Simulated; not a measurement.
TaCuP2: results and run times by method

The system is a crystal of composition TaCuP2. A relaxation of cell and atoms at the r²SCAN+rVV10 level (8 atoms, 6×6×6 k mesh) needed 2.0 min, on 4 threads of an Intel Xeon Platinum 8259CL (Cascade Lake).

Starting cell: 8 atoms, space group I-42d, edges of 6.530 Å, angles of 130.9°, 130.9° and 72°, 19.44 Å³ per atom. Relaxation of cell and atoms, computed with an electronic-structure code. Settings: plane waves to 500 eV with PAW; a 6×6×6 k mesh; no spin polarisation. r²SCAN+rVV10 took 2.0 min on 4 threads of an Intel Xeon Platinum 8259CL (Cascade Lake). Result: relaxed volume 19.75 Å³/atom, no gap.

Starting cell: 8 atoms, space group I-42d, edges of 7.158 Å, angles of 131.5°, 131.5° and 71.1°, 25.21 Å³ per atom. Relaxation of cell and atoms, run with an electronic-structure code. Settings: plane waves to 420 eV with PAW; a 6×6×6 k mesh; no spin polarisation. PBEsol took 52 s on 4 threads of an Intel Xeon Platinum 8259CL (Cascade Lake). Result: relaxed volume 19.44 Å³/atom, no gap.

The r²SCAN+rVV10 run was launched with:
    dft run input.yaml --threads 4 --pin off --max-ram 4608MiB --backend cpu --events-out ev --progress --plain --runs-dir out

Each time is the wall time of a single run on a host shared with other jobs, which makes it rough. The program was a development build of December 2026, and later builds may differ in speed. Results belong to these settings; their convergence is not shown here.
